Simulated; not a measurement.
# How long does CCSD(T) take for CKLiO2?

CKLiO2 has 5 atoms, and is taken here as neutral and with spin multiplicity 1. A run at the CCSD(T)/def2-TZVPP level (145 basis functions) took 59 s, on 1 thread of an Arm Neoverse V1. Every run below took under five minutes.

Neighbour distances include: K–O 2.48 to 2.50 Å, K–C 2.86 Å, C–O 1.24 to 1.34 Å, Li–O 1.74 Å. Single points, run with an electronic-structure code. Hardware for each run: 1 thread of an Arm Neoverse V1.

| Method | Basis | Energy (hartree) | Correlation energy (hartree) | HOMO–LUMO gap (eV) | Dipole (D) | Wall time | Notes |
| --- | --- | --- | --- | --- | --- | --- | --- |
| PBE0 | def2-TZVPD (170 functions) | −795.74946 | – | 2.65 | 6.52 | 8.7 s | also forces |
| CCSD(T) | def2-TZVPP (145 functions) | −795.20490 | −0.87538 | – | – | 59 s | 8 frozen orbitals |

No ratio is drawn from the two times, since the runs differ in settings.

The CCSD(T)/def2-TZVPP run was launched with `dft run input.yaml --threads 1 --pin off --max-ram 2610MiB --events-out events.jsonl --progress --plain --runs-dir runs`.

Each time is the wall time of a single run on a host shared with other jobs, which makes it rough. The times of the program are those of a development build of December 2026. Unless noted, its times include a search for a lower state from other starts. Results belong to these settings; their convergence is not shown here.
